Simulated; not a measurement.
# Li8H8 at 3 levels of theory: results, times and hardware

Li8H8 has 16 atoms, and is taken here as neutral and with spin multiplicity 3, which need not be its ground state. A run at the PBE0-D4/def2-TZVP level (160 basis functions) finished in 11 s, on 4 threads of an Arm Neoverse V2. Every run below took under a minute.

Neighbour distances: Li–Li 2.49 to 3.15 Å, Li–H 1.78 to 1.87 Å. Single points, computed with an electronic-structure code. Settings: def2-TZVP (160 functions); unrestricted; no search from other starts. Each one ran with 4 threads of an Arm Neoverse V2.
- PBE-D4 (started from an earlier run): 5.5 s; energy −64.75770 hartree
- r²SCAN-D4 (started from an earlier run): 16 s; energy −64.90472 hartree
- PBE0-D4: 11 s; energy −64.78233 hartree

No ratio to PBE-D4 is drawn for r²SCAN-D4 or PBE0-D4, because of different settings or a start from an earlier run.

The PBE0-D4 run was launched with `dft run in.yaml --threads 4 --pin off --events-out ev --progress --plain --max-ram 3916MiB`.

Each time is the wall time of a single run on a host shared with other jobs, which makes it rough. The times of the program are those of a development build of December 2026. The results hold for the settings shown, and need not be converged.
